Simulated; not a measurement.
# CH2B2BrLi at 2 levels of theory: results, times and hardware

CH2B2BrLi has 7 atoms, and is taken here as neutral and with spin multiplicity 1. A run at the r²SCAN-D4/def2-SVP level (93 basis functions) needed 1.7 s, on 1 thread of an Intel Xeon 6975P-C (Granite Rapids). Every run below took under ten seconds.

Neighbour distances include: B–Br 1.90 Å, B–C 1.41 to 1.50 Å, Li–B 1.98 Å, C–H 1.08 Å. Single points, run with an electronic-structure code. Each run used 1 thread of an Intel Xeon 6975P-C (Granite Rapids).

| Method | Basis | Energy (hartree) | Wall time | Notes |
| --- | --- | --- | --- | --- |
| r²SCAN-D4 | def2-SVP (93 functions) | −2670.19505 | 1.7 s | no search from other starts |
| HF | STO-3G (40 functions) | −2639.26165 | 0.20 s |  |

No ratio is drawn from the two times, since the runs differ in settings.

The r²SCAN-D4/def2-SVP run was launched with `dft run input.yaml --threads 1 --pin off --max-ram 2610MiB --events-out events.jsonl --progress --plain --runs-dir runs`.

Each time is the wall time of a single run on a host shared with other jobs, which makes it rough. The times of the program are those of a development build of December 2026. Unless noted, its times include a search for a lower state from other starts. Results belong to these settings; their convergence is not shown here.
